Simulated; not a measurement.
# Be2SeS at 6 levels of theory: results, times and hardware

The system is a crystal of composition Be2SeS. A run at the G₀W₀@PBE level (4 atoms, 6×6×2 k mesh) needed 10 min, on 2 threads of an Arm Neoverse V1.

Cell: 4 atoms, space group P3m1, edges of 3.539, 3.539 and 5.833 Å, angles of 90°, 90° and 120°, 15.81 Å³ per atom. Single points, run with an electronic-structure code. Settings: no spin polarisation.

| Method | Basis | k mesh | Gap (eV) | Pressure (GPa) | Largest force (eV/Å) | Wall time | Hardware | Notes |
| --- | --- | --- | --- | --- | --- | --- | --- | --- |
| PBE | PAW, 420 eV | 6×6×4 | 3.23 | 0.6 | 0.038 | 1.6 s | 4 threads, Arm Neoverse N1 | also forces and stress |
| r²SCAN | PAW, 500 eV | 9×9×4 | 3.63 | 0.0 | 0.004 | 6.2 s | 2 threads, Arm Neoverse V2 | also forces and stress |
| HSE06 | PAW, 420 eV | 6×6×2 | 4.09 | −0.8 | 0.022 | 21 s | 4 threads, Arm Neoverse N1 | also forces, stress and fields on a grid |
| HSE06 | PAW, 420 eV | 6×6×4 | 4.09 | −0.8 | 0.021 | 18 s | 4 threads, AMD EPYC 9R45 (Zen 5) | also forces, stress, bands on a path and fields on a grid |
| G₀W₀@HSE06 | PAW, 420 eV | 6×6×2 | 4.79 | – | – | 4.0 min | 2 threads, Arm Neoverse V1 | 237 empty bands; screening to 140 eV; contour deformation |
| G₀W₀@LDA | PAW, 420 eV | 6×6×2 | 4.34 | – | – | 2.4 min | 2 threads, Arm Neoverse V1 | 237 empty bands; screening to 140 eV; contour deformation |
| G₀W₀@PBE | PAW, 420 eV | 6×6×2 | 4.54 | – | – | 10 min | 2 threads, Arm Neoverse V1 | 437 empty bands; screening to 210 eV; contour deformation |

No ratio to PBE is drawn for the higher levels, since the runs differ in hardware or settings. The gap is 0.86 eV wider with HSE06 (6×6×4 mesh) than with PBE. The 4.79 eV of G₀W₀@HSE06 is a quasiparticle gap; its starting point has 4.09 eV.

The G₀W₀@PBE run was launched with `dft run input.yaml --threads 2 --pin off --max-ram 3686MiB --backend cpu --events-out ev --progress --plain --runs-dir out`.

Times are wall-clock times, each measured once on a host shared with other jobs, which makes it rough. The times of the program are those of a development build of December 2026. Gaps are read on the k mesh, which can miss the band edges. Results belong to these settings; their convergence is not shown here.
